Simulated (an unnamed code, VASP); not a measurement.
What r²SCAN cost for Cs3SbO4

The system is a crystal of composition Cs3SbO4. A relaxation of cell and atoms at the r²SCAN+rVV10 level (8 atoms, 6×6×6 k mesh) finished in 3.8 min in the unnamed code, on 4 threads of an Intel Xeon at 2.5 GHz (Skylake/Cascade Lake).

Starting cell: 8 atoms, space group I4/mmm, edges of 7.371 Å, angles of 138.7°, 138.7° and 59.8°, 21.55 Å³ per atom. Relaxation of cell and atoms, computed with the unnamed code. Settings: plane waves to 500 eV with PAW; a 6×6×6 k mesh; no spin polarisation. r²SCAN+rVV10 took 3.8 min on 4 threads of an Intel Xeon at 2.5 GHz (Skylake/Cascade Lake). Result: relaxed volume 21.72 Å³/atom, no gap.

Another cell: 8 atoms, space group Fmm2, edges of 7.213, 7.214 and 6.919 Å, angles of 130.6°, 130.6° and 75.7°, 24.74 Å³ per atom. Single point with forces and stress, computed with VASP 6.6.1. Settings: plane waves to 600 eV with PAW (Cs_sv, O, Sb); a 6×6×6 k mesh; no spin polarisation; PBEsol. Result: gap 2.49 eV, pressure 0.5 GPa, largest force 0.231 eV/Å.

The r²SCAN+rVV10 run was launched with:
    dft run input.yaml --threads 4 --pin off --max-ram 4608MiB --backend cpu --events-out ev --progress --plain --runs-dir out

Times are wall-clock times, each measured once on a host shared with other jobs, which makes it rough. The unnamed code was a development build of December 2026, and later builds may differ in speed. Gaps are read on the k mesh, which can miss the band edges. The results hold for the settings shown, and need not be converged.
